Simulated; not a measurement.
# The cost of calculations on ScF2

The system is a crystal of composition ScF2. A relaxation of cell and atoms at the r²SCAN level (12 atoms, 6×10×6 k mesh) finished in 22 min, on 2 threads of an Arm Neoverse N1.

Starting cell: 12 atoms, space group Pnma, edges of 5.849, 3.515 and 6.879 Å, angles of 90°, 11.79 Å³ per atom. Relaxation of cell and atoms, run with an electronic-structure code. Settings: plane waves to 500 eV with PAW; a 6×10×6 k mesh; no spin polarisation. r²SCAN took 22 min on 2 threads of an Arm Neoverse N1. Result: relaxed volume 10.92 Å³/atom, no gap.

Starting cell: 12 atoms, space group Pnma, edges of 5.720, 3.433 and 6.746 Å, angles of 90°, 11.04 Å³ per atom. Relaxation of cell and atoms, run with an electronic-structure code. Settings: plane waves to 420 eV with PAW; a 6×10×6 k mesh; no spin polarisation. LDA took 5.4 min on 2 threads of a virtual AMD Turin (Zen 5). Result: relaxed volume 10.21 Å³/atom, no gap.

The r²SCAN run was launched with `dft run input.yaml --threads 2 --pin off --max-ram 5120MiB --backend cpu --events-out ev --progress --plain --runs-dir out`.

Each time is the wall time of a single run on a host shared with other jobs, which makes it rough. The times of the program are those of a development build of December 2026. Results belong to these settings; their convergence is not shown here.
